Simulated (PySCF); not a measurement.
# C4H4FN: results and run times by method

C4H4FN (SMILES N#CCC=CF) has 10 atoms, and is taken here as neutral and with spin multiplicity 1. An NMR calculation at the PBE0/pcSseg-1 level (122 basis functions) needed 8.7 s in PySCF, on 1 thread of an Intel Xeon Platinum 8488C (Sapphire Rapids). Every run below took under ten seconds.

Neighbour distances: C–F 1.34 Å, C–N 1.14 Å, C–C 1.32 to 1.50 Å, C–H 1.08 to 1.10 Å. NMR calculations with field gradients, computed with PySCF 2.14.0 (with in-house routines). Settings: pcSseg-1 (122 functions); density fitting.

| Method | Mean C shielding (ppm) | Mean H shielding (ppm) | HOMO–LUMO gap (eV) | Wall time | Hardware |
| --- | --- | --- | --- | --- | --- |
| BHandHLYP | 82.9 | 27.32 | 10.07 | 8.3 s | 1 thread, Arm Neoverse V2 |
| PBE0 | 84.3 | 27.12 | 7.80 | 8.7 s | 1 thread, Intel Xeon Platinum 8488C (Sapphire Rapids) |

No cost ratio is given, since the runs differ in hardware and settings.

Times are wall-clock times, each measured once on a host shared with other jobs, which makes it rough. Results belong to these settings; their convergence is not shown here.
